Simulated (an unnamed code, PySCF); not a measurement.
# C3H8O3S: results and run times by method

C3H8O3S (SMILES CCCS(=O)(=O)O) has 15 atoms, and is taken here as neutral and with spin multiplicity 1. A run at the MP2/def2-TZVPP level (340 basis functions) needed 8.4 s in the unnamed code, on 4 threads of an Arm Neoverse V1.

Neighbour distances include: S–O 1.42 to 1.60 Å, C–S 1.77 Å, C–C 1.52 Å, O–H 0.97 Å. NMR calculations, computed with PySCF 2.14.0 (with in-house routines). Settings: pcSseg-2 (371 functions); density fitting. Each run used 1 thread of an Intel Xeon 6975P-C (Granite Rapids).

| Method | Mean C shielding (ppm) | Mean H shielding (ppm) | HOMO–LUMO gap (eV) | Notes |
| --- | --- | --- | --- | --- |
| KT3 | 150.8 | 29.30 | 6.74 |  |
| B97-2 | 153.8 | 29.36 | 8.91 |  |
| PBE0 | 154.6 | 29.25 | 9.16 | also field gradients |
| ωB97X-D | 154.7 | 29.38 | 12.80 |  |

On like hardware and at like settings, ωB97X-D took about as long as KT3. No ratio to KT3 is drawn for PBE0, since the runs differ in settings.

Another geometry was used too. Neighbour distances include: S–O 1.45 to 1.63 Å, C–S 1.79 Å, C–C 1.52 Å, O–H 0.97 Å. Single points, computed with the unnamed code. Each one ran with 4 threads of an Arm Neoverse V1.

| Method | Basis | Energy (hartree) | Correlation energy (hartree) | Wall time | Notes |
| --- | --- | --- | --- | --- | --- |
| MP2 | def2-TZVPP (340 functions) | −741.94903 | −1.43359 | 8.4 s | 11 frozen orbitals |
| CCSD(T) | def2-SVP (142 functions) | −741.12000 | −1.21900 | 29 s | 11 frozen orbitals |

No ratio is drawn from the two times, since the runs differ in settings.

Another geometry was used too. Neighbour distances include: S–O 1.43 to 1.62 Å, C–S 1.80 Å, C–C 1.51 to 1.52 Å, O–H 0.96 Å. Single point, computed with the unnamed code. Settings: def2-SVP (142 functions); no search from other starts. r²SCAN-D4 took 1.9 s on 4 threads of an Arm Neoverse V1. Result: energy −742.34621 hartree.

The MP2/def2-TZVPP run was launched with `dft run input.yaml --threads 4 --pin off --max-ram 7830MiB --events-out events.jsonl --progress --plain --runs-dir runs`.

Each time is the wall time of a single run on a host shared with other jobs, which makes it rough. The unnamed code was a development build of December 2026, and later builds may differ in speed. Unless noted, its times include a search for a lower state from other starts. Results belong to these settings; their convergence is not shown here.
